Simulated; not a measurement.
# C4H8B2S at 2 levels of theory: results, times and hardware

C4H8B2S (SMILES BCB(C#C)SC) has 15 atoms, and is taken here as neutral and with spin multiplicity 1. A run at the r²SCAN-D4/def2-SVP level (142 basis functions) took 1.8 s, on 4 threads of an Arm Neoverse V1. Every run below took under ten seconds.

Neighbour distances include: C–S 1.83 Å, B–S 1.78 Å, C–C 1.21 Å, B–C 1.51 to 1.59 Å. Single points, computed with an electronic-structure code. Hardware for each run: 4 threads of an Arm Neoverse V1.
- r²SCAN-D4 (def2-SVP, 142 functions; no search from other starts): 1.8 s; energy −604.65041 hartree
- HF (STO-3G, 47 functions): 0.18 s; energy −596.16884 hartree

No cost ratio is given, since the runs differ in settings.

The r²SCAN-D4/def2-SVP run was launched with `dft run input.yaml --threads 4 --pin off --max-ram 7830MiB --events-out events.jsonl --progress --plain --runs-dir runs`.

Times are wall-clock times, each measured once on a host shared with other jobs, which makes it rough. The times of the program are those of a development build of December 2026. Unless noted, its times include a search for a lower state from other starts. The results hold for the settings shown, and need not be converged.
